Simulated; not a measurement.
# CHOSb at 2 levels of theory: results, times and hardware

CHOSb has 4 atoms, and is taken here as neutral and with spin multiplicity 3, which need not be its ground state. A run at the CCSD(T)/def2-TZVPP level (126 basis functions) finished in 24 s, on 2 threads of an Arm Neoverse V2. Every run below took under a minute.

Neighbour distances: C–Sb 2.21 Å, C–O 1.20 Å, C–H 1.11 Å. Single points, computed with an electronic-structure code. Settings: unrestricted; core potential. Hardware for each run: 2 threads of an Arm Neoverse V2.

| Method | Basis | Energy (hartree) | Correlation energy (hartree) | Dipole (D) | Wall time | Notes |
| --- | --- | --- | --- | --- | --- | --- |
| PBE0 | def2-TZVPD (142 functions) | −354.05591 | – | 2.11 | 3.3 s | also forces |
| CCSD(T) | def2-TZVPP (126 functions) | −353.30448 | −0.71037 | – | 24 s | 6 frozen orbitals |

No ratio is drawn from the two times, since the runs differ in settings.

The CCSD(T)/def2-TZVPP run was launched with `dft run input.yaml --threads 2 --pin off --max-ram 4350MiB --events-out events.jsonl --progress --plain --runs-dir runs`.

Each time is the wall time of a single run on a shared host, where other jobs can slow it. The program was a development build of December 2026, and later builds may differ in speed. Unless noted, its times include a search for a lower state from other starts. The results hold for the settings shown, and need not be converged.
